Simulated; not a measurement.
# Timings for W2SiC: PBEsol and r²SCAN

The system is a crystal of composition W2SiC. A relaxation of cell and atoms at the r²SCAN level (12 atoms, 12×12×6 k mesh) took 8.4 min, on 2 threads of an Arm Neoverse V2.

Starting cell: 12 atoms, space group P-6m2, edges of 5.236, 5.236 and 6.324 Å, angles of 90°, 90° and 120°, 12.51 Å³ per atom. Relaxation of cell and atoms, run with an electronic-structure code. Further output: fields on a grid. Settings: plane waves to 500 eV with PAW; a 12×12×6 k mesh; no spin polarisation. r²SCAN took 8.4 min on 2 threads of an Arm Neoverse V2. Result: relaxed volume 12.55 Å³/atom, no gap.

Starting cell: 12 atoms, space group P-6m2, edges of 5.200, 5.200 and 6.336 Å, angles of 90°, 90° and 120°, 12.37 Å³ per atom. Relaxation of cell and atoms, computed with an electronic-structure code. Settings: plane waves to 420 eV with PAW; a 12×12×6 k mesh; no spin polarisation. PBEsol took 4.7 min on 2 threads of an Arm Neoverse V2. Result: relaxed volume 12.41 Å³/atom, no gap.

The r²SCAN run was launched with `dft run input.yaml --threads 2 --pin off --max-ram 5120MiB --backend cpu --events-out ev --progress --plain --runs-dir out`.

Times are wall-clock times, each measured once on a host shared with other jobs, which makes it rough. The program was a development build of December 2026, and later builds may differ in speed. The results hold for the settings shown, and need not be converged.
